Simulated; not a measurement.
# How long does CCSD(T) take for C2H8GeOSi?

C2H8GeOSi (SMILES C=C[SiH2][GeH2][OH]) has 13 atoms, and is taken here as neutral and with spin multiplicity 1. A run at the CCSD(T)/def2-SVP level (132 basis functions) needed 30 s, on 2 threads of an Arm Neoverse V1.

Neighbour distances include: Ge–Si 2.40 Å, Ge–O 1.81 Å, Si–C 1.88 Å, C–C 1.34 Å. Single points, computed with an electronic-structure code. Each one ran with 2 threads of an Arm Neoverse V1.
- MP2 (def2-TZVPP, 295 functions; 17 frozen orbitals): 13 s; energy −2520.58224 hartree, correlation energy −0.95263 hartree
- CCSD(T) (def2-SVP, 132 functions; 17 frozen orbitals): 30 s; energy −2519.94249 hartree, correlation energy −0.86582 hartree

No ratio is drawn from the two times, since the runs differ in settings.

Another geometry was used too. Neighbour distances include: Ge–Si 2.35 Å, Ge–O 1.76 Å, Si–C 1.88 Å, C–C 1.32 Å. Single point, computed with an electronic-structure code. Settings: def2-SVP (132 functions); no search from other starts. r²SCAN-D4 took 3.3 s on 2 threads of an Arm Neoverse V1. Result: energy −2522.13819 hartree, HOMO–LUMO gap 5.28 eV.

The CCSD(T)/def2-SVP run was launched with `dft run input.yaml --threads 2 --pin off --max-ram 5220MiB --events-out events.jsonl --progress --plain --runs-dir runs`.

Each time is the wall time of a single run on a host shared with other jobs, which makes it rough. The times of the program are those of a development build of December 2026. Unless noted, its times include a search for a lower state from other starts. Results belong to these settings; their convergence is not shown here.
